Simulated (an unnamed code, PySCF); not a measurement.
How long does CCSD(T) take for BN2H4F?

BN2H4F has 8 atoms, and is taken here as neutral and with spin multiplicity 1. A run at the CCSD(T)/def2-TZVPP level (180 basis functions) needed 16 s in the unnamed code, on 2 threads of an Intel Xeon 6975P-C (Granite Rapids).

Neighbour distances: B–F 1.35 Å, B–N 1.41 Å, N–H 1.00 Å. Single points, run with the unnamed code. Each run used 2 threads of an Intel Xeon 6975P-C (Granite Rapids).

Method     Basis                       Energy (hartree)  Correlation energy (hartree)  HOMO–LUMO gap (eV)  Wall time  Notes
BLYP-D4    def2-TZVPP (180 functions)  −236.81413        –                             –                   0.95 s
PBE-D4     def2-TZVPP (180 functions)  −236.59327        –                             –                   0.85 s
B97M-V     def2-TZVPP (180 functions)  −236.81769        –                             –                   3.2 s
r²SCAN-D4  def2-TZVPP (180 functions)  −236.74423        –                             –                   1.6 s
HF         STO-3G (24 functions)       −232.35031        –                             –                   0.10 s
B3LYP-D4   def2-TZVPP (180 functions)  −236.87876        –                             –                   1.5 s
PBE0-D4    def2-TZVPP (180 functions)  −236.60727        –                             7.93                1.1 s
ωB97M-V    def2-TZVPP (180 functions)  −236.78496        –                             –                   3.2 s
PBE-QIDH   def2-TZVPP (180 functions)  −236.57594        –                             –                   2.3 s      4 frozen orbitals
MP2        def2-QZVPP (348 functions)  −236.46159        −0.83345                      –                   8.0 s      4 frozen orbitals
RPA@PBE    def2-TZVPP (180 functions)  −236.78013        −1.20301                      –                   2.6 s      4 frozen orbitals
CCSD(T)    def2-TZVPP (180 functions)  −236.43410        −0.81727                      –                   16 s       4 frozen orbitals

With matching settings and hardware, PBE-QIDH/def2-TZVPP took about 0.70 times as long as B97M-V/def2-TZVPP, RPA@PBE/def2-TZVPP about 0.80 times and CCSD(T)/def2-TZVPP about 4.8 times. A ratio under one can come from fewer iterations or a quieter host. No ratio to B97M-V/def2-TZVPP is drawn for MP2/def2-QZVPP, since the runs differ in settings.

Another geometry was used too. Neighbour distances: B–F 1.35 Å, B–N 1.41 Å, N–H 1.01 Å. NMR calculations, run with PySCF 2.14.0 (with in-house routines). Settings: pcSseg-2 (200 functions); density fitting. Hardware for each run: 1 thread of an Arm Neoverse V2.

Method  Mean H shielding (ppm)  HOMO–LUMO gap (eV)
PBE     29.60                   5.44
B3LYP   29.74                   7.02

The CCSD(T)/def2-TZVPP run was launched with:
    dft run in.yaml --threads 2 --pin off --events-out ev --progress --plain --max-ram 4352MiB

Times are wall-clock times, each measured once on a shared host, where other jobs can slow it. The unnamed code was a development build of December 2026, and later builds may differ in speed. Unless noted, its times include a search for a lower state from other starts. The results hold for the settings shown, and need not be converged.
